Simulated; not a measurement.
# What PBE and r²SCAN cost for Ti16AsO31

The system is a supercell of composition Ti16AsO31 with a charge of −1 per cell. A run at the r²SCAN level (48 atoms, 4×4×4 k mesh) needed 63 s, on 4 threads of an AMD EPYC 9R45 (Zen 5). Every run below took under ten minutes.

Starting cell: 48 atoms, edges of 8.573, 7.778 and 8.573 Å, angles of 111.9°, 111.1° and 109.4°, 8.68 Å³ per atom. Relaxation of the atoms, computed with an electronic-structure code. Further output: populations and field gradients. Settings: plane waves to 420 eV with PAW; a 3×3×3 k mesh; no spin polarisation. PBE took 8.3 min on 4 threads of an Arm Neoverse V1. Result: gap 0.48 eV.

Another structure of this composition: 48 atoms, edges of 10.916 Å, angles of 139.4°, 139.4° and 58.7°, 11.35 Å³ per atom. Single point with forces, stress, populations and field gradients, computed with an electronic-structure code. Settings: plane waves to 500 eV with PAW; a 4×4×4 k mesh; no spin polarisation. r²SCAN took 63 s on 4 threads of an AMD EPYC 9R45 (Zen 5). Result: gap 0.40 eV, largest force 0.203 eV/Å.

The r²SCAN run was launched with `dft run input.yaml --threads 4 --pin off --max-ram 8192MiB --backend cpu --events-out ev --progress --plain --runs-dir out`.

Each time is the wall time of a single run on a shared host, where other jobs can slow it. The program was a development build of December 2026, and later builds may differ in speed. Gaps lie between the cell's highest filled and lowest empty level on the k mesh. The results hold for the settings shown, and need not be converged.
